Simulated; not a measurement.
# Pd3S3: results and run times by method

Pd3S3 has 6 atoms, and is taken here with a charge of −1 and with spin multiplicity 2. A run at the RPA@PBE/def2-TZVPD level (258 basis functions) took 31 s, on 4 threads of an Arm Neoverse V1, building on an earlier run. Every run below took under five minutes.

Neighbour distances: Pd–Pd 2.66 to 2.89 Å, Pd–S 2.25 to 2.29 Å. Single points, run with an electronic-structure code. Settings: unrestricted; no search from other starts. Each one ran with 4 threads of an Arm Neoverse V1.

| Method | Basis | Energy (hartree) | Correlation energy (hartree) | Wall time | Notes |
| --- | --- | --- | --- | --- | --- |
| BLYP-D4 | def2-TZVPD (258 functions) | −1578.57127 | – | 36 s | core potential; started from an earlier run |
| PBE-D4 | def2-TZVPD (258 functions) | −1578.20727 | – | 17 s | core potential; started from an earlier run; also forces |
| r²SCAN-D4 | def2-TZVPD (258 functions) | −1578.68560 | – | 36 s | core potential; started from an earlier run |
| HF | STO-3G (108 functions) | −15847.89431 | – | 28 s |  |
| B3LYP-D4 | def2-TZVPD (258 functions) | −1578.78229 | – | 1.7 min | core potential; started from an earlier run |
| PBE0-D4 | def2-TZVPD (258 functions) | −1578.14260 | – | 2.0 min | core potential; started from an earlier run |
| r²SCANh-D4 | def2-TZVPD (258 functions) | −1578.59780 | – | 2.5 min | core potential; started from an earlier run |
| MP2 | def2-TZVPD (258 functions) | −1575.86792 | −1.97799 | 66 s | 15 frozen orbitals; core potential; started from an earlier run |
| RPA@PBE | def2-TZVPD (258 functions) | −1576.64314 | −2.99872 | 31 s | 15 frozen orbitals; core potential; started from an earlier run |

No ratio to PBE-D4/def2-TZVPD is drawn for the higher levels, since the runs differ in settings. The highest filled level lies above zero in at least one run, where the extra charge is then held only by the finite basis. ⟨S²⟩ of the unrestricted determinant reaches 3.70, against 0.75 for a pure spin state.

The RPA@PBE/def2-TZVPD run was launched with `dft run in.yaml --threads 4 --pin off --events-out ev --progress --plain --max-ram 4787MiB`.

Each time is the wall time of a single run on a shared host, where other jobs can slow it. The times of the program are those of a development build of December 2026. Results belong to these settings; their convergence is not shown here.
